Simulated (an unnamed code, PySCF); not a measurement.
# C6H5NO: results and run times by method

C6H5NO (SMILES O=Nc1ccccc1) has 13 atoms, and is taken here as neutral and with spin multiplicity 1. A run at the CCSD(T)/def2-TZVPP level (318 basis functions) finished in 26 s in the unnamed code, on one NVIDIA H100 GPU and 2 threads of an AMD EPYC 7R13 (Zen 3).

Neighbour distances: N–O 1.20 Å, C–N 1.43 Å, C–C 1.38 to 1.39 Å, C–H 1.08 Å. Single points, run with the unnamed code. Each run used one NVIDIA H100 GPU and 2 threads of an AMD EPYC 7R13 (Zen 3).

| Method | Basis | Energy (hartree) | Correlation energy (hartree) | HOMO–LUMO gap (eV) | Dipole (D) | Wall time | Notes |
| --- | --- | --- | --- | --- | --- | --- | --- |
| BLYP-D4 | def2-TZVPP (318 functions) | −361.59939 | – | 1.09 | – | 3.6 s |  |
| revPBE-D4 | def2-TZVPP (318 functions) | −361.62764 | – | 1.04 | – | 3.8 s |  |
| B97M-V | def2-TZVPP (318 functions) | −361.66406 | – | 1.77 | – | 6.0 s |  |
| r²SCAN-D4 | def2-TZVPP (318 functions) | −361.48224 | – | 1.41 | 3.82 | 5.0 s | also forces |
| BHLYP-D4 | def2-TZVPP (318 functions) | −361.47576 | – | 6.64 | – | 4.4 s |  |
| HSE06-D4 | def2-TZVPP (318 functions) | −361.24972 | – | 2.96 | – | 5.5 s |  |
| PBE0-D4 | def2-TZVPP (318 functions) | −361.26909 | – | 3.75 | – | 4.4 s |  |
| B2PLYP | def2-TZVPP (318 functions) | −361.38738 | – | – | – | 4.9 s | 8 frozen orbitals |
| MP2 | def2-QZVPP (606 functions) | −360.94488 | −1.44999 | – | – | 15 s | 8 frozen orbitals |
| RPA@PBE | def2-TZVPP (318 functions) | −361.51836 | −2.11768 | – | – | 9.0 s | 8 frozen orbitals |
| CCSD(T) | def2-TZVPP (318 functions) | −360.92993 | −1.45020 | – | – | 26 s | 8 frozen orbitals |

No ratio to BLYP-D4/def2-TZVPP is drawn for the higher levels, because of different settings or a GPU on a shared host.

Neighbour distances: N–O 1.20 Å, C–N 1.43 Å, C–C 1.38 to 1.39 Å, C–H 1.08 Å. NMR calculations, computed with PySCF 2.14.0 (with in-house routines). Settings: pcSseg-2 (358 functions); density fitting. Each one ran with 1 thread of an Arm Neoverse V1.

| Method | Mean C shielding (ppm) | Mean H shielding (ppm) | HOMO–LUMO gap (eV) |
| --- | --- | --- | --- |
| KT3 | 53.4 | 23.88 | 1.33 |
| ωB97X-D | 42.7 | 23.48 | 7.50 |

On like hardware and at like settings, ωB97X-D took about as long as KT3.

The CCSD(T)/def2-TZVPP run was launched with `dft run in.yaml --threads 2 --pin off --events-out ev --progress --plain --max-ram 32768MiB --backend cuda --devices 0, --max-vram 18GiB`.

Each time is the wall time of a single run on a shared host, where other jobs can slow it. Other jobs may have used the GPU too. The unnamed code was a development build of December 2026, and later builds may differ in speed. Unless noted, its times include a search for a lower state from other starts. The results hold for the settings shown, and need not be converged.
